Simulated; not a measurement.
SiSb3: results and run times by method

The system is a crystal of composition SiSb3. A relaxation of cell and atoms at the r²SCAN level (4 atoms, 4×4×4 k mesh) finished in 24 s, on 1 thread of an Arm Neoverse V2. Every run below took under a minute.

Starting cell: 4 atoms, space group Fm-3m, edges of 5.419 Å, angles of 60°, 28.13 Å³ per atom. Relaxations of cell and atoms, computed with an electronic-structure code. Settings: a 4×4×4 k mesh; no spin polarisation. Hardware for each run: 1 thread of an Arm Neoverse V2.

Method  Basis        Relaxed volume (Å³/atom)  Gap (eV)  Wall time
PBE     PAW, 420 eV  23.83                     none      8.4 s
r²SCAN  PAW, 500 eV  23.63                     none      24 s

No ratio is drawn from the two times, since the runs differ in settings.

The r²SCAN run was launched with:
    dft run input.yaml --threads 1 --pin off --max-ram 2560MiB --backend cpu --events-out ev --progress --plain --runs-dir out

Times are wall-clock times, each measured once on a shared host, where other jobs can slow it. The program was a development build of December 2026, and later builds may differ in speed. Results belong to these settings; their convergence is not shown here.
